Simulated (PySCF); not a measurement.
# GaSiH2O at 2 levels of theory: results, times and hardware

GaSiH2O has 5 atoms, and is taken here with a charge of +1 and with spin multiplicity 1. A run at the PBE0-D3(BJ)/def2-TZVP level (128 basis functions) finished in 4.1 s in PySCF, on 1 thread of an Arm Neoverse N1.

Neighbour distances: Ga–O 1.96 Å, Si–O 1.53 Å, Ga–H 1.54 Å. Single points, run with PySCF 2.14.0 (with in-house routines). Settings: density fitting. Hardware for each run: 1 thread of an Arm Neoverse N1.

| Method | Basis | Energy (hartree) | HOMO–LUMO gap (eV) | Wall time |
| --- | --- | --- | --- | --- |
| B3LYP-D3(BJ) | cc-pVDZ (69 functions) | −2290.57900 | 5.86 | 2.2 s |
| PBE0-D3(BJ) | def2-TZVP (128 functions) | −2290.12498 | 6.23 | 4.1 s |

No ratio is drawn from the two times, since the runs differ in settings.

Times are wall-clock times, each measured once on a shared host, where other jobs can slow it. Results belong to these settings; their convergence is not shown here.
